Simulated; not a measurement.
# AlBHS at 12 levels of theory: results, times and hardware

AlBHS has 4 atoms, and is taken here with a charge of +1 and with spin multiplicity 5, which need not be its ground state. A run at the CCSDT(Q)/cc-pVDZ level (55 basis functions) needed 42 s, on 1 thread of an Intel Xeon at 2.6 GHz. Every run below took under a minute.

Neighbour distances: Al–S 2.32 Å, B–S 1.76 Å, Al–B 2.09 Å, B–H 1.18 Å. Single points, computed with an electronic-structure code. Settings: cc-pVDZ (55 functions). Hardware for each run: 1 thread of an Intel Xeon at 2.6 GHz.

| Method | Energy (hartree) | Correlation energy (hartree) | Wall time | Notes |
| --- | --- | --- | --- | --- |
| PBE | −665.25398 | – | 2.6 s | unrestricted |
| B97M-V | −665.45174 | – | 11 s | unrestricted |
| r²SCAN | −665.53783 | – | 7.0 s | unrestricted |
| HF | −664.31694 | – | 1.6 s | unrestricted |
| B3LYP | −665.63400 | – | 2.4 s | unrestricted |
| PBE0 | −665.31737 | – | 2.3 s | unrestricted |
| ωB97M-V | −665.54114 | – | 8.5 s | unrestricted |
| B2PLYP | −665.30945 | – | 3.3 s | 11 frozen orbitals; unrestricted |
| MP2 | −664.51182 | −0.20164 | 2.4 s | 11 frozen orbitals; restricted open-shell |
| RPA@PBE | −664.68024 | −0.38634 | 4.9 s | 11 frozen orbitals; unrestricted |
| CCSD(T) | −664.55431 | −0.23738 | 6.0 s | 11 frozen orbitals; unrestricted |
| CCSDT(Q) | −664.55645 | −0.23951 | 42 s | 11 frozen orbitals; unrestricted |

No ratio to PBE is drawn for the higher levels, because of different settings or searches for a lower state. CCSDT(Q) lies 2.14 millihartree below CCSD(T).

The CCSDT(Q) run was launched with `dft run in.yaml --threads 1 --pin off --events-out ev --progress --plain --max-ram 2393MiB`.

Times are wall-clock times, each measured once on a shared host, where other jobs can slow it. The program was a development build of December 2026, and later builds may differ in speed. Unless noted, its times include a search for a lower state from other starts. Results belong to these settings; their convergence is not shown here.
